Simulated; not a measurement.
# The cost of calculations on C2FNaSe

C2FNaSe has 5 atoms, and is taken here as neutral and with spin multiplicity 1. A run at the r²SCAN-D4/def2-SVP level (89 basis functions) took 2.9 s, on 1 thread of an Arm Neoverse V2. Every run below took under ten seconds.

Neighbour distances include: Na–Se 3.15 Å, Se–F 2.05 Å, C–Se 1.80 Å, Na–F 2.00 Å. Single points, run with an electronic-structure code. Hardware for each run: 1 thread of an Arm Neoverse V2.

| Method | Basis | Energy (hartree) | Wall time | Notes |
| --- | --- | --- | --- | --- |
| r²SCAN-D4 | def2-SVP (89 functions) | −2739.19418 | 2.9 s | no search from other starts |
| HF | STO-3G (42 functions) | −2706.11841 | 0.28 s |  |

No ratio is drawn from the two times, since the runs differ in settings.

The r²SCAN-D4/def2-SVP run was launched with `dft run input.yaml --threads 1 --pin off --max-ram 2610MiB --events-out events.jsonl --progress --plain --runs-dir runs`.

Times are wall-clock times, each measured once on a shared host, where other jobs can slow it. The program was a development build of December 2026, and later builds may differ in speed. Unless noted, its times include a search for a lower state from other starts. The results hold for the settings shown, and need not be converged.
